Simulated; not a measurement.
# What r²SCAN and CCSD(T) cost for C5H10Ge

C5H10Ge (SMILES C=C(C)[C](=C)[GeH3]) has 16 atoms, and is taken here as neutral and with spin multiplicity 1. A run at the CCSD(T)/def2-SVP level (152 basis functions) needed 2.0 min, on 2 threads of an Intel Xeon at 2.5 GHz (Skylake/Cascade Lake). Every run below took under five minutes.

Neighbour distances: Ge–C 1.97 Å, C–C 1.35 to 1.51 Å, Ge–H 1.54 Å, C–H 1.09 to 1.10 Å. Single points, run with an electronic-structure code. Each one ran with 2 threads of an Intel Xeon at 2.5 GHz (Skylake/Cascade Lake).

| Method | Basis | Energy (hartree) | Correlation energy (hartree) | Wall time | Notes |
| --- | --- | --- | --- | --- | --- |
| MP2 | def2-TZVPP (343 functions) | −2271.64207 | −1.09163 | 43 s | 14 frozen orbitals |
| CCSD(T) | def2-SVP (152 functions) | −2271.08832 | −1.01431 | 2.0 min | 14 frozen orbitals |

No ratio is drawn from the two times, since the runs differ in settings.

Another geometry was used too. Neighbour distances: Ge–C 1.96 Å, C–C 1.33 to 1.50 Å, Ge–H 1.50 Å, C–H 1.08 to 1.09 Å. Single point, run with an electronic-structure code. Settings: def2-SVP (152 functions); no search from other starts. r²SCAN-D4 took 6.6 s on 2 threads of an Intel Xeon at 2.5 GHz (Skylake/Cascade Lake). Result: energy −2272.96597 hartree, HOMO–LUMO gap 4.39 eV.

The CCSD(T)/def2-SVP run was launched with `dft run input.yaml --threads 2 --pin off --max-ram 5220MiB --events-out events.jsonl --progress --plain --runs-dir runs`.

Times are wall-clock times, each measured once on a shared host, where other jobs can slow it. The times of the program are those of a development build of December 2026. Unless noted, its times include a search for a lower state from other starts. The results hold for the settings shown, and need not be converged.
